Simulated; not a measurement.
# How long does CCSD(T) take for C5H7NO2?

C5H7NO2 (SMILES O=CC1CCNC1=O) has 15 atoms, and is taken here as neutral and with spin multiplicity 1. A run at the CCSD(T)/def2-SVP level (147 basis functions) needed 39 s, on 4 threads of an Arm Neoverse V2. Every run below took under a minute.

Neighbour distances include: C–O 1.20 to 1.21 Å, C–N 1.36 to 1.45 Å, C–C 1.52 to 1.55 Å, N–H 1.01 Å. Single points, computed with an electronic-structure code. Each run used 4 threads of an Arm Neoverse V2.

| Method | Basis | Energy (hartree) | Correlation energy (hartree) | Wall time | Notes |
| --- | --- | --- | --- | --- | --- |
| MP2 | def2-TZVPP (346 functions) | −399.22632 | −1.46892 | 9.3 s | 8 frozen orbitals |
| CCSD(T) | def2-SVP (147 functions) | −398.58224 | −1.28200 | 39 s | 8 frozen orbitals |

No ratio is drawn from the two times, since the runs differ in settings.

Another geometry was used too. Neighbour distances include: C–O 1.20 Å, C–N 1.34 to 1.44 Å, C–C 1.51 to 1.54 Å, N–H 1.01 Å. Single point, run with an electronic-structure code. Settings: def2-SVP (147 functions); no search from other starts. r²SCAN-D4 took 2.0 s on 4 threads of an Arm Neoverse V2. Result: energy −399.44060 hartree.

The CCSD(T)/def2-SVP run was launched with `dft run input.yaml --threads 4 --pin off --max-ram 7830MiB --events-out events.jsonl --progress --plain --runs-dir runs`.

Each time is the wall time of a single run on a host shared with other jobs, which makes it rough. The program was a development build of December 2026, and later builds may differ in speed. Unless noted, its times include a search for a lower state from other starts. Results belong to these settings; their convergence is not shown here.
